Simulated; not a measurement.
# The cost of calculations on CH4BrNOSi

CH4BrNOSi has 9 atoms, and is taken here with a charge of +1 and with spin multiplicity 2. A run at the B3LYP5/6-31G level (75 basis functions) finished in 4.2 s, on 4 threads of an Intel Xeon Platinum 8175M (Skylake). Every run below took under five minutes.

Neighbour distances include: Si–Br 2.22 Å, Si–O 1.63 Å, Si–C 1.88 Å, C–N 1.27 Å. Single point with forces, run with an electronic-structure code. Settings: 6-31G (75 functions); restricted open-shell. B3LYP5 took 4.2 s on 4 threads of an Intel Xeon Platinum 8175M (Skylake). Result: energy −3033.10281 hartree.

Another geometry was used too. Neighbour distances include: Si–Br 2.14 Å, Si–O 1.51 Å, Si–C 1.84 Å, C–N 1.52 Å. The geometry need not be a minimum. Single point with forces, computed with an electronic-structure code. Settings: aug-cc-pVTZ (339 functions); unrestricted. BLYP-D3(BJ)-ATM took 66 s on 4 threads of an Intel Xeon Platinum 8175M (Skylake). Result: energy −3033.91180 hartree.

The B3LYP5/6-31G run was launched with `dft run in.yaml --threads 4 --pin off --events-out ev --progress --plain --max-ram 10444MiB`.

Times are wall-clock times, each measured once on a shared host, where other jobs can slow it. The program was a development build of December 2026, and later builds may differ in speed. Unless noted, its times include a search for a lower state from other starts. The results hold for the settings shown, and need not be converged.
